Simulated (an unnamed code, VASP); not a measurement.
# The cost of calculations on AgBr2

The system is a crystal of composition AgBr2. A run at the r²SCAN level (3 atoms, 10×10×10 k mesh) needed 5.9 min in VASP, with 1 MPI rank on an Intel Xeon 6975P-C (Granite Rapids).

Starting cell: 3 atoms, space group R-3m, edges of 6.729 Å, angles of 34.5°, 29.12 Å³ per atom. Relaxation of cell and atoms, run with the unnamed code. Settings: plane waves to 420 eV with PAW; a 12×12×12 k mesh; no spin polarisation; PBE. Result: relaxed volume 27.77 Å³/atom, no gap.

Another cell: 3 atoms, space group R-3m, edges of 3.974, 3.974 and 6.732 Å, angles of 107.2°, 90° and 120°, 28.85 Å³ per atom. Single point with forces, stress and fields on a grid, computed with VASP 6.6.1. Settings: plane waves to 520 eV with PAW (Ag, Br); a 10×10×10 k mesh; no spin polarisation. r²SCAN took 5.9 min with 1 MPI rank on an Intel Xeon 6975P-C (Granite Rapids). Result: no gap, pressure −1.6 GPa, largest force 0.187 eV/Å.

The time of r²SCAN includes a first step with PBE, which took 54 s.

Each step of the r²SCAN run was launched with `mpirun -np 1 vasp_std > vasp.out`.

Each time is the wall time of a single run on a host shared with other jobs, which makes it rough. The unnamed code was a development build of December 2026. Results belong to these settings; their convergence is not shown here.
